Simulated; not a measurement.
# The cost of calculations on Si3As4

The system is a crystal of composition Si3As4. A run at the HSE06 level (7 atoms, 4×4×4 k mesh) finished in 17 min, on 1 thread of an Intel Xeon Platinum 8375C (Ice Lake).

Cell: 7 atoms, space group P-43m, edges of 5.364 Å, angles of 90°, 22.05 Å³ per atom. Single points, run with an electronic-structure code. Settings: no spin polarisation.
- PBE (plane waves to 420 eV with PAW; 4×4×4 mesh; also forces and stress): 4.5 s on 1 thread of an Intel Xeon Platinum 8375C (Ice Lake); gap 0.45 eV, pressure 0.1 GPa, largest force 0.016 eV/Å
- r²SCAN (plane waves to 500 eV with PAW; 8×8×8 mesh; started from an earlier run; also bands on a path): 25 s on 1 thread of an AMD EPYC 9R45 (Zen 5); gap 0.68 eV
- HSE06 (plane waves to 420 eV with PAW; 4×4×4 mesh; also forces, stress, bands on a path, DOS, populations and fields on a grid): 17 min on 1 thread of an Intel Xeon Platinum 8375C (Ice Lake); gap 0.94 eV, pressure −2.4 GPa, largest force 0.333 eV/Å

No ratio to PBE is drawn for r²SCAN or HSE06, since the runs differ in hardware or settings. From PBE to HSE06 the gap goes from 0.45 to 0.94 eV.

Starting cell: 7 atoms, space group P-43m, edges of 5.329 Å, angles of 90°, 21.62 Å³ per atom. Relaxations of cell and atoms, run with an electronic-structure code. Settings: no spin polarisation.
- PBE (plane waves to 420 eV with PAW; 8×8×8 mesh; also fields on a grid): 32 s on 1 thread of an AMD EPYC 9R45 (Zen 5); relaxed volume 22.05 Å³/atom, gap 0.45 eV
- r²SCAN (plane waves to 500 eV with PAW; 6×6×6 mesh): 3.3 min on 1 thread of an Arm Neoverse N1; relaxed volume 21.58 Å³/atom, gap 0.67 eV

No ratio is drawn from the two times, since the runs differ in hardware and settings.

The HSE06 run was launched with `dft run input.yaml --threads 1 --pin off --max-ram 2560MiB --backend cpu --events-out ev --progress --plain --runs-dir out`.

Each time is the wall time of a single run on a host shared with other jobs, which makes it rough. The program was a development build of December 2026, and later builds may differ in speed. Gaps are read on the k mesh, which can miss the band edges. Results belong to these settings; their convergence is not shown here.
